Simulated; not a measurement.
# C3H6K: results and run times by method

C3H6K (SMILES [CH2][CH]C.[K]) has 10 atoms, and is taken here as neutral and with spin multiplicity 2. A run at the r²SCAN-D4/def2-SVP level (96 basis functions) needed 3.6 s, on 2 threads of an Arm Neoverse V2. Every run below took under ten seconds.

Neighbour distances: C–C 1.34 to 1.49 Å, C–H 1.08 to 1.10 Å. No bond of normal length joins C3H6 and K, which come within 3.60 Å. Single points, run with an electronic-structure code. Settings: unrestricted. Each one ran with 2 threads of an Arm Neoverse V2.

| Method | Basis | Energy (hartree) | Wall time | Notes |
| --- | --- | --- | --- | --- |
| r²SCAN-D4 | def2-SVP (96 functions) | −717.53546 | 3.6 s | no search from other starts |
| HF | STO-3G (34 functions) | −708.73980 | 0.28 s |  |

No ratio is drawn from the two times, since the runs differ in settings. ⟨S²⟩ of the unrestricted determinant reaches 1.06, against 0.75 for a pure spin state.

The r²SCAN-D4/def2-SVP run was launched with `dft run input.yaml --threads 2 --pin off --max-ram 4350MiB --events-out events.jsonl --progress --plain --runs-dir runs`.

Times are wall-clock times, each measured once on a shared host, where other jobs can slow it. The program was a development build of December 2026, and later builds may differ in speed. Unless noted, its times include a search for a lower state from other starts. The results hold for the settings shown, and need not be converged.
